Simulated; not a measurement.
Timings for C4H4O2: PBE, CCSD(T) and more

C4H4O2 (SMILES CC#CC(=O)O) has 10 atoms, and is taken here as neutral and with spin multiplicity 1. A run at the CCSD(T)/def2-SVP level (104 basis functions) finished in 12 s, on 2 threads of an Intel Xeon at 2.7 GHz.

Neighbour distances at the start: C–O 1.22 to 1.36 Å, C–C 1.23 to 1.45 Å, O–H 0.98 Å, C–H 1.11 Å. Geometry optimisations, run with an electronic-structure code.

Method   Basis                       Energy (hartree)  Dipole (D)  Wall time  Hardware
PBE-D4   def2-SVP (104 functions)    −304.66204        2.31        5.2 s      4 threads, Arm Neoverse V2
HF       6-31G* (98 functions)       −303.47934        2.50        6.1 s      4 threads, Arm Neoverse V2
PBE0-D4  def2-TZVPP (242 functions)  −305.01356        2.58        37 s       4 threads, Arm Neoverse V1

No ratio to PBE-D4/def2-SVP is drawn for PBE0-D4/def2-TZVPP, since the runs differ in hardware and settings.

Another geometry was used too. Neighbour distances: C–O 1.21 to 1.35 Å, C–C 1.21 to 1.46 Å, O–H 0.97 Å, C–H 1.10 Å. Single points, run with an electronic-structure code. Each run used 2 threads of an Intel Xeon at 2.7 GHz.

Method   Basis                       Energy (hartree)  Correlation energy (hartree)  Wall time  Notes
MP2      def2-TZVPP (242 functions)  −304.69235        −1.08828                      8.7 s      6 frozen orbitals
CCSD(T)  def2-SVP (104 functions)    −304.19001        −0.94151                      12 s       6 frozen orbitals

No cost ratio is given, since the runs differ in settings.

The CCSD(T)/def2-SVP run was launched with:
    dft run input.yaml --threads 2 --pin off --max-ram 4350MiB --events-out events.jsonl --progress --plain --runs-dir runs

Each time is the wall time of a single run on a shared host, where other jobs can slow it. The times of the program are those of a development build of December 2026. Unless noted, its times include a search for a lower state from other starts. The results hold for the settings shown, and need not be converged.
